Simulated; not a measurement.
# CFGaLiO: results and run times by method

CFGaLiO has 5 atoms, and is taken here as neutral and with spin multiplicity 2. A run at the CCSD(T)/def2-SVP level (83 basis functions) needed 18 s, on 2 threads of an Arm Neoverse V1. Every run below took under a minute.

Neighbour distances include: Ga–F 2.01 Å, Li–Ga 3.02 Å, C–O 1.22 Å, Li–F 1.68 Å. Single points, run with an electronic-structure code. Settings: unrestricted. Hardware for each run: 2 threads of an Arm Neoverse V1.
- PBE0 (def2-TZVPD, 188 functions; also forces): 29 s; energy −2145.20524 hartree, dipole 3.42 D
- MP2 (def2-TZVPP, 160 functions; 12 frozen orbitals): 16 s; energy −2143.88548 hartree, correlation energy −0.85221 hartree
- CCSD(T) (def2-SVP, 83 functions; 12 frozen orbitals): 18 s; energy −2143.22104 hartree, correlation energy −0.70287 hartree

No ratio to PBE0/def2-TZVPD is drawn for MP2/def2-TZVPP or CCSD(T)/def2-SVP, since the runs differ in settings.

The CCSD(T)/def2-SVP run was launched with `dft run input.yaml --threads 2 --pin off --max-ram 4350MiB --events-out events.jsonl --progress --plain --runs-dir runs`.

Each time is the wall time of a single run on a shared host, where other jobs can slow it. The times of the program are those of a development build of December 2026. Unless noted, its times include a search for a lower state from other starts. Results belong to these settings; their convergence is not shown here.
